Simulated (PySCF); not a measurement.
# How long does PBE0 take for C3H4LiO2?

C3H4LiO2 has 10 atoms, and is taken here with a charge of +1 and with spin multiplicity 1. An NMR calculation at the PBE0/pcSseg-1 level (117 basis functions) needed 11 s in PySCF, on 1 thread of an Arm Neoverse N1.

Neighbour distances: C–O 1.23 to 1.39 Å, C–C 1.32 Å, Li–O 1.75 Å, C–H 1.09 to 1.10 Å. NMR calculation, run with PySCF 2.14.0 (with in-house routines). Settings: pcSseg-1 (117 functions); density fitting. PBE0 took 11 s on 1 thread of an Arm Neoverse N1. Result: mean C shielding 39.7 ppm, mean H shielding 24.24 ppm, HOMO–LUMO gap 6.15 eV.

The geometry is the same as above. Single point, computed with PySCF 2.14.0 (with in-house routines). Settings: def2-TZVP (193 functions); density fitting. ωB97X-D3(BJ) took 14 s on 1 thread of an Arm Neoverse N1. Result: energy −274.68474 hartree, HOMO–LUMO gap 10.09 eV.

Times are wall-clock times, each measured once on a shared host, where other jobs can slow it. Results belong to these settings; their convergence is not shown here.
